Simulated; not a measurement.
# C5H5NS2 at 3 levels of theory: results, times and hardware

C5H5NS2 (SMILES CC(=S)c1ccns1) has 13 atoms, and is taken here as neutral and with spin multiplicity 1. A run at the CCSD(T)/def2-SVP level (145 basis functions) finished in 24 s, on 4 threads of an Arm Neoverse V2.

Neighbour distances include: N–S 1.66 Å, C–S 1.65 to 1.74 Å, C–N 1.32 Å, C–C 1.39 to 1.51 Å. Single points, run with an electronic-structure code. Each one ran with 4 threads of an Arm Neoverse V2.

| Method | Basis | Energy (hartree) | Correlation energy (hartree) | Wall time | Notes |
| --- | --- | --- | --- | --- | --- |
| MP2 | def2-TZVPP (340 functions) | −1043.18242 | −1.35117 | 9.9 s | 16 frozen orbitals |
| CCSD(T) | def2-SVP (145 functions) | −1042.46143 | −1.18871 | 24 s | 16 frozen orbitals |

No ratio is drawn from the two times, since the runs differ in settings.

Another geometry was used too. Neighbour distances include: N–S 1.61 Å, C–S 1.64 to 1.74 Å, C–N 1.31 Å, C–C 1.39 to 1.49 Å. Single point, computed with an electronic-structure code. Settings: def2-SVP (145 functions); no search from other starts. r²SCAN-D4 took 1.9 s on 4 threads of an Arm Neoverse V2. Result: energy −1044.02644 hartree.

The CCSD(T)/def2-SVP run was launched with `dft run input.yaml --threads 4 --pin off --max-ram 7830MiB --events-out events.jsonl --progress --plain --runs-dir runs`.

Times are wall-clock times, each measured once on a shared host, where other jobs can slow it. The times of the program are those of a development build of December 2026. Unless noted, its times include a search for a lower state from other starts. The results hold for the settings shown, and need not be converged.
